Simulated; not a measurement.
How long does r²SCAN take for CH6BeSeSi?

CH6BeSeSi (SMILES C[Se+]1[BeH-][SiH2]1) has 10 atoms, and is taken here as neutral and with spin multiplicity 1. A run at the r²SCAN-D4/def2-SVP level (103 basis functions) needed 2.3 s, on 2 threads of an Arm Neoverse V1. Every run below took under ten seconds.

Neighbour distances include: Si–Se 2.39 Å, C–Se 1.94 Å, Be–Se 2.26 Å, Be–Si 2.14 Å. Single points, run with an electronic-structure code. Each one ran with 2 threads of an Arm Neoverse V1.

Method     Basis                     Energy (hartree)  Wall time  Notes
r²SCAN-D4  def2-SVP (103 functions)  −2746.99357       2.3 s      no search from other starts
HF         STO-3G (43 functions)     −2714.51668       0.20 s

No ratio is drawn from the two times, since the runs differ in settings.

The r²SCAN-D4/def2-SVP run was launched with:
    dft run input.yaml --threads 2 --pin off --max-ram 4350MiB --events-out events.jsonl --progress --plain --runs-dir runs

Each time is the wall time of a single run on a shared host, where other jobs can slow it. The program was a development build of December 2026, and later builds may differ in speed. Unless noted, its times include a search for a lower state from other starts. The results hold for the settings shown, and need not be converged.
